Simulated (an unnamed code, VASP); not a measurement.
# The cost of calculations on YSi23HO48

The system is a supercell of composition YSi23HO48 with a charge of +1 per cell. A run at the r²SCAN level (73 atoms, 1×1×1 k mesh) needed 42 s in the unnamed code, on 8 threads of an Arm Neoverse V2.

Cell: 73 atoms, edges of 10.042, 10.042 and 11.019 Å, angles of 90°, 90° and 120°, 13.18 Å³ per atom. Single points with forces, run with the unnamed code. Settings: spin-polarised; total moment held. Hardware for each run: 8 threads of an Arm Neoverse V2.
- PBE (plane waves to 420 eV with PAW (an earlier set); 2×2×2 shifted mesh; started from an earlier run; also populations, field gradients and analysis of states): 2.2 min; gap 0.02 eV, largest force 0.079 eV/Å, net moment 1.00 μB
- r²SCAN (plane waves to 500 eV with PAW (an earlier set); 1×1×1 mesh): 42 s; gap 0.13 eV, largest force 0.418 eV/Å, net moment 1.00 μB

No cost ratio is given, since the runs differ in settings.

The cell is the same as above. Single point with forces, stress and populations, computed with VASP 6.6.1. Settings: plane waves to 580 eV with PAW (H, O, Si, Y_sv); a 1×1×1 k mesh; spin-polarised; total moment held. r²SCAN result: largest force 0.363 eV/Å, net moment 1.00 μB.

The r²SCAN (unnamed code) run was launched with `dft run input.yaml --threads 8 --pin off --max-ram 19783MiB --backend cpu --events-out ev --progress --plain --runs-dir out`.

Times are wall-clock times, each measured once on a shared host, where other jobs can slow it. The unnamed code was a development build of December 2026, and later builds may differ in speed. With spin, its times can include a search for a lower state. Gaps lie between the cell's highest filled and lowest empty level on the k mesh. The 1×1×1 mesh is coarse, and a denser one would cost more. Results belong to these settings; their convergence is not shown here.
